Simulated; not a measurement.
Timings for C2H4AlF: PBE, CCSD(T) and more

C2H4AlF has 8 atoms, and is taken here as neutral and with spin multiplicity 1. A run at the CCSD(T)/def2-SVP level (80 basis functions) needed 5.7 s, on 1 thread of an Arm Neoverse V1.

Neighbour distances: Al–F 1.66 Å, Al–C 1.89 Å, C–C 1.62 Å, C–H 1.10 Å. Single points, run with an electronic-structure code. Settings: def2-SVP (80 functions). Each one ran with 1 thread of an Arm Neoverse V1.

Method   Energy (hartree)  Correlation energy (hartree)  Wall time  Notes
PBE      −420.33773        –                             1.7 s
SVWN5    −418.25638        –                             0.99 s
r²SCAN   −420.56222        –                             3.6 s
HF       −419.20384        –                             0.95 s
B3LYP    −420.70172        –                             2.8 s
PBE0-D4  −420.37821        –                             2.0 s
ωB97M-V  −420.59521        –                             8.1 s
B2PLYP   −420.39391        –                             3.6 s      8 frozen orbitals
MP2      −419.73077        −0.52693                      1.7 s      8 frozen orbitals
RPA@PBE  −420.01040        −0.83907                      4.2 s      8 frozen orbitals
CCSD(T)  −419.77641        −0.57257                      5.7 s      8 frozen orbitals

On like hardware and at like settings, ωB97M-V took about 4.9 times as long as PBE, B2PLYP about 2.2 times and MP2 about as long. No ratio to PBE is drawn for RPA@PBE or CCSD(T), because of different settings or searches for a lower state. MP2 gives 92 % of the correlation energy of CCSD(T).

The CCSD(T) run was launched with:
    dft run in.yaml --threads 1 --pin off --max-ram 3480MiB --events-out events.jsonl --progress --plain --runs-dir runs

Times are wall-clock times, each measured once on a shared host, where other jobs can slow it. The program was a development build of December 2026, and later builds may differ in speed. Unless noted, its times include a search for a lower state from other starts. Results belong to these settings; their convergence is not shown here.
